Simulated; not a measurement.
# CH4Ge2Si at 2 levels of theory: results, times and hardware

CH4Ge2Si has 8 atoms, and is taken here as neutral and with spin multiplicity 1. A run at the r²SCAN-D4/def2-SVP level (116 basis functions) took 2.5 s, on 2 threads of an Intel Xeon Platinum 8259CL (Cascade Lake).

Neighbour distances include: Ge–Ge 2.59 Å, Ge–Si 2.40 Å, Ge–C 1.89 to 2.37 Å, Si–C 1.86 Å. Single points, computed with an electronic-structure code. Hardware for each run: 2 threads of an Intel Xeon Platinum 8259CL (Cascade Lake).
- r²SCAN-D4 (def2-SVP, 116 functions; no search from other starts): 2.5 s; energy −4483.25876 hartree, HOMO–LUMO gap 2.77 eV
- HF (STO-3G, 54 functions): 0.58 s; energy −4428.71183 hartree

No cost ratio is given, since the runs differ in settings.

The r²SCAN-D4/def2-SVP run was launched with `dft run input.yaml --threads 2 --pin off --max-ram 4350MiB --events-out events.jsonl --progress --plain --runs-dir runs`.

Times are wall-clock times, each measured once on a shared host, where other jobs can slow it. The times of the program are those of a development build of December 2026. Unless noted, its times include a search for a lower state from other starts. The results hold for the settings shown, and need not be converged.
